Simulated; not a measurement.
# Si16N15O9: results and run times by method

The system is a supercell of composition Si16N15O9 with a charge of +2 per cell. A run at the HSE06 level (40 atoms, 1×1×1 shifted k mesh) took 49 s, on 8 threads of an Intel Xeon Platinum 8488C (Sapphire Rapids), building on an earlier run.

Cell: 40 atoms, edges of 7.355, 10.161 and 10.489 Å, angles of 41.7°, 66.8° and 71.5°, 11.97 Å³ per atom. Single points with forces, computed with an electronic-structure code. Settings: a 1×1×1 shifted k mesh; spin-polarised; total moment held. Hardware for each run: 8 threads of an Intel Xeon Platinum 8488C (Sapphire Rapids).

| Method | Basis | Gap (eV) | Largest force (eV/Å) | Net moment (μB) | Wall time | Notes |
| --- | --- | --- | --- | --- | --- | --- |
| LDA | PAW (an earlier set), 420 eV | 0.14 | 0.220 | 1.00 | 4.4 s |  |
| PBEsol | PAW (an earlier set), 550 eV | 0.17 | 0.025 | 1.00 | 6.4 s |  |
| HSE06 | PAW (an earlier set), 420 eV | 0.74 | 0.507 | 1.00 | 49 s | started from an earlier run; also populations, field gradients and analysis of states |

No ratio to LDA is drawn for HSE06, since the runs differ in settings. From LDA to HSE06 the gap goes from 0.14 to 0.74 eV. At one k point in this cell, the results of HSE06 may be off.

The HSE06 run was launched with `dft run input.yaml --threads 8 --pin off --max-ram 18841MiB --backend cpu --events-out ev --progress --plain --runs-dir out`.

Times are wall-clock times, each measured once on a shared host, where other jobs can slow it. The times of the program are those of a development build of December 2026. With spin, its times can include a search for a lower state. Gaps lie between the cell's highest filled and lowest empty level on the k mesh. The 1×1×1 mesh is coarse, and a denser one would cost more. Results belong to these settings; their convergence is not shown here.
